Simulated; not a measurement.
# What PBE and HSE06 cost for CsAgCl2

The system is a crystal of composition CsAgCl2. A run at the HSE06 level (8 atoms, 4×4×2 k mesh) finished in 2.8 min, on 4 threads of an Arm Neoverse V1. Every run below took under five minutes.

Cell: 8 atoms, space group P4/nmm, edges of 5.068, 5.068 and 9.857 Å, angles of 90°, 31.64 Å³ per atom. Single points with forces and stress, run with an electronic-structure code. Settings: no spin polarisation.

| Method | Basis | k mesh | Gap (eV) | Pressure (GPa) | Largest force (eV/Å) | Wall time | Hardware | Notes |
| --- | --- | --- | --- | --- | --- | --- | --- | --- |
| PBE | PAW, 420 eV | 6×6×4 | 2.24 | 0.9 | 0.070 | 15 s | 4 threads, Arm Neoverse V1 | also bands on a path |
| r²SCAN | PAW, 500 eV | 4×4×2 | 2.83 | 0.0 | 0.002 | 12 s | 2 threads, Arm Neoverse V1 |  |
| HSE06 | PAW, 420 eV | 4×4×2 | 3.68 | 0.6 | 0.080 | 2.8 min | 4 threads, Arm Neoverse V1 | also bands on a path |
| PBE0 | PAW, 420 eV | 4×4×2 | 4.40 | 0.6 | 0.073 | 2.8 min | 4 threads, Arm Neoverse V1 | also bands on a path and fields on a grid |

No ratio to PBE is drawn for r²SCAN, HSE06 or PBE0, since the runs differ in hardware or settings.

Starting cell: 8 atoms, space group P4/nmm, edges of 5.130, 5.130 and 10.056 Å, angles of 90°, 33.08 Å³ per atom. Relaxation of cell and atoms, computed with an electronic-structure code. Settings: plane waves to 500 eV with PAW; a 4×4×2 k mesh; no spin polarisation. r²SCAN took 36 s on 4 threads of an Arm Neoverse V1. Result: relaxed volume 31.64 Å³/atom, gap 2.83 eV.

The HSE06 run was launched with `dft run input.yaml --threads 4 --pin off --max-ram 5529MiB --backend cpu --events-out ev --progress --plain --runs-dir out`.

Each time is the wall time of a single run on a shared host, where other jobs can slow it. The program was a development build of December 2026, and later builds may differ in speed. Gaps are read on the k mesh, which can miss the band edges. The results hold for the settings shown, and need not be converged.
